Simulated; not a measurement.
Timings for NbW17S35: PBE, HSE06 and more

The system is a supercell of composition NbW17S35 with a charge of −1 per cell. A run at the HSE06 level (53 atoms, 1×1×1 shifted k mesh) needed 20 s, on one NVIDIA H100 GPU and 2 threads of an AMD EPYC 7R13 (Zen 3), building on an earlier run. Every run below took under a minute.

Cell: 53 atoms, edges of 9.381, 9.381 and 12.165 Å, angles of 90°, 90° and 120°, 17.49 Å³ per atom. Single points with forces, run with an electronic-structure code. Settings: a 1×1×1 shifted k mesh; no spin polarisation. Hardware for each run: one NVIDIA H100 GPU and 2 threads of an AMD EPYC 7R13 (Zen 3).

Method  Basis                         Gap (eV)  Largest force (eV/Å)  Wall time  Notes
PBE     PAW (an earlier set), 550 eV  1.47      0.030                 9.9 s
r²SCAN  PAW (an earlier set), 500 eV  1.60      0.302                 12 s
HSE06   PAW (an earlier set), 420 eV  –         0.542                 20 s       started from an earlier run; also populations and analysis of states

No ratio to PBE is drawn for r²SCAN or HSE06, since the runs differ in settings. At one k point in this cell, the results of HSE06 may be off.

Times are wall-clock times, each measured once on a host shared with other jobs, which makes it rough. Other jobs may have used the GPU too. The program was a development build of December 2026, and later builds may differ in speed. Gaps lie between the cell's highest filled and lowest empty level on the k mesh. The 1×1×1 mesh is coarse, and a denser one would cost more. The results hold for the settings shown, and need not be converged.
